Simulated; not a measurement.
COSSeSi: results and run times by method

COSSeSi (SMILES O=C=S.[Si][Se]) has 5 atoms, and is taken here as neutral and with spin multiplicity 1. A run at the CCSD(T)/pcseg-1 level (91 basis functions) needed 19 s, on 1 thread of an Intel Xeon at 2.7 GHz. Every run below took under a minute.

Neighbour distances: Si–Se 2.13 Å, C–S 1.54 Å, C–O 1.15 Å. No bond of normal length joins COS and SiSe, which come within 3.43 Å. Single points, computed with an electronic-structure code. Settings: pcseg-1 (91 functions). Each run used 1 thread of an Intel Xeon at 2.7 GHz.

Method         Energy (hartree)  Correlation energy (hartree)  Wall time  Notes
PBE-D4         −3201.50652       –                             6.3 s
r²SCAN-D3(BJ)  −3202.14229       –                             6.6 s
HF             −3198.66332       –                             2.7 s
B3LYP          −3202.34893       –                             4.5 s
ωB97M-V        −3202.05234       –                             15 s
ωB97X          −3202.25079       –                             9.9 s
B2PLYP         −3201.46839       –                             8.4 s      21 frozen orbitals
MP2            −3199.29334       −0.63002                      4.2 s      21 frozen orbitals
RPA@PBE        −3199.58433       −0.97188                      5.7 s      21 frozen orbitals
CCSD(T)        −3199.34368       −0.68036                      19 s       21 frozen orbitals

On like hardware and at like settings, ωB97M-V took about 2.3 times as long as r²SCAN-D3(BJ), and RPA@PBE about 0.86 times. A ratio under one can come from fewer iterations or a quieter host. No ratio to r²SCAN-D3(BJ) is drawn for B2PLYP, MP2 or CCSD(T), since the runs differ in settings. MP2 gives 93 % of the correlation energy of CCSD(T). A busy host probably lengthened the run of PBE-D4.

The CCSD(T) run was launched with:
    dft run input.yaml --threads 1 --pin off --max-ram 2610MiB --events-out events.jsonl --progress --plain --runs-dir runs

Times are wall-clock times, each measured once on a host shared with other jobs, which makes it rough. The program was a development build of December 2026, and later builds may differ in speed. Unless noted, its times include a search for a lower state from other starts. The results hold for the settings shown, and need not be converged.
